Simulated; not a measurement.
# Timings for Ga3P2Cl3: PBE, PBE0 and more

Ga3P2Cl3 has 8 atoms, and is taken here as neutral and with spin multiplicity 3, which need not be its ground state. A run at the PBE0-D4/def2-SVP level (186 basis functions) finished in 9.5 s, on 4 threads of an Intel Xeon 6975P-C (Granite Rapids). Every run below took under a minute.

Neighbour distances: Ga–Ga 2.55 Å, Ga–Cl 2.14 to 2.47 Å, Ga–P 2.30 to 2.37 Å, P–P 2.31 Å. Single points, run with an electronic-structure code. Settings: def2-SVP (186 functions); unrestricted; no search from other starts. Each one ran with 4 threads of an Intel Xeon 6975P-C (Granite Rapids).
- PBE-D4 (started from an earlier run): 4.2 s; energy −7834.95677 hartree
- r²SCAN-D4 (started from an earlier run): 11 s; energy −7836.53730 hartree
- PBE0-D4: 9.5 s; energy −7835.23400 hartree

No ratio to PBE-D4 is drawn for r²SCAN-D4 or PBE0-D4, because of different settings or a start from an earlier run.

The PBE0-D4 run was launched with `dft run in.yaml --threads 4 --pin off --events-out ev --progress --plain --max-ram 4787MiB`.

Each time is the wall time of a single run on a host shared with other jobs, which makes it rough. The program was a development build of December 2026, and later builds may differ in speed. The results hold for the settings shown, and need not be converged.
